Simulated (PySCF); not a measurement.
# C5H8S2: results and run times by method

C5H8S2 (SMILES CC#CCSSC) has 15 atoms, and is taken here as neutral and with spin multiplicity 1. An NMR calculation at the PBE0/pcSseg-1 level (173 basis functions) finished in 22 s in PySCF, on 1 thread of an Arm Neoverse V1.

Neighbour distances: S–S 2.02 Å, C–S 1.82 to 1.86 Å, C–C 1.20 to 1.45 Å, C–H 1.08 to 1.09 Å. NMR calculations with field gradients, computed with PySCF 2.14.0 (with in-house routines). Settings: density fitting. Hardware for each run: 1 thread of an Arm Neoverse V1.

| Method | Basis | Mean C shielding (ppm) | Mean H shielding (ppm) | HOMO–LUMO gap (eV) | Wall time | Notes |
| --- | --- | --- | --- | --- | --- | --- |
| BLYP | 6-31++G** (182 functions) | 145.6 | 29.34 | 4.16 | 40 s | also a triplet excitation |
| PBE0 | pcSseg-1 (173 functions) | 137.9 | 29.21 | 6.55 | 22 s |  |

No ratio is drawn from the two times, since the runs differ in settings.

Each time is the wall time of a single run on a shared host, where other jobs can slow it. The results hold for the settings shown, and need not be converged.
